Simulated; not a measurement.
What PBE and CCSD(T) cost for C3H6Al

C3H6Al has 10 atoms, and is taken here with a charge of +1 and with spin multiplicity 1. A run at the CCSD(T)/def2-TZVPP level (219 basis functions) finished in 34 s, on 2 threads of an Intel Xeon at 2.3 GHz.

Neighbour distances: Al–C 1.94 to 2.17 Å, C–C 1.37 to 1.47 Å, Al–H 1.55 Å, C–H 1.08 to 1.11 Å. Single points, run with an electronic-structure code. Settings: def2-TZVPP (219 functions). Each one ran with 2 threads of an Intel Xeon at 2.3 GHz.

Method     Energy (hartree)  Correlation energy (hartree)  HOMO–LUMO gap (eV)  Wall time  Notes
PBE-D4     −359.80736        –                             –                   2.0 s
r²SCAN-D4  −360.00432        –                             –                   3.4 s
B3LYP-D4   −360.13931        –                             –                   2.4 s
PBE0-D4    −359.84692        –                             5.80                2.9 s
ωB97M-V    −360.02375        –                             –                   6.0 s
CCSD(T)    −359.39985        −0.61748                      –                   34 s       8 frozen orbitals

On like hardware and at like settings, r²SCAN-D4 took about 1.7 times as long as PBE-D4, ωB97M-V about 3.0 times and CCSD(T) about 17 times.

The CCSD(T) run was launched with:
    dft run in.yaml --threads 2 --pin off --events-out ev --progress --plain --max-ram 4352MiB

Times are wall-clock times, each measured once on a host shared with other jobs, which makes it rough. The times of the program are those of a development build of December 2026. Unless noted, its times include a search for a lower state from other starts. The results hold for the settings shown, and need not be converged.
